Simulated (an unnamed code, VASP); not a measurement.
# Timings for CaHg2S3: PBEsol and r²SCAN

The system is a crystal of composition CaHg2S3. A relaxation of cell and atoms at the r²SCAN+rVV10 level (6 atoms, 6×6×2 k mesh) finished in 40 min in VASP, with 1 MPI rank on an Intel Xeon.

Starting cell: 6 atoms, space group P3m1, edges of 4.239, 4.239 and 10.347 Å, angles of 90°, 90° and 120°, 26.84 Å³ per atom. Relaxation of cell and atoms, computed with VASP 6.6.1. Settings: plane waves to 550 eV with PAW (Ca_sv, Hg, S); a 6×6×2 k mesh; no spin polarisation. r²SCAN+rVV10 took 40 min with 1 MPI rank on an Intel Xeon. Result: relaxed volume 27.36 Å³/atom, gap 0.53 eV.

The time of r²SCAN+rVV10 includes a first relaxation with PBE, which took 6.4 min.

Starting cell: 6 atoms, space group P1, edges of 4.306, 4.190 and 10.150 Å, angles of 90.5°, 90.4° and 120.6°, 26.26 Å³ per atom. Relaxation of cell and atoms, run with the unnamed code. Settings: plane waves to 420 eV with PAW; a 6×6×2 k mesh; no spin polarisation; PBEsol. Result: relaxed volume 24.69 Å³/atom, gap 0.22 eV.

Each step of the r²SCAN+rVV10 run was launched with `mpirun -np 1 vasp_std > vasp.out`.

Each time is the wall time of a single run on a shared host, where other jobs can slow it. Gaps are read on the k mesh, which can miss the band edges. The results hold for the settings shown, and need not be converged.
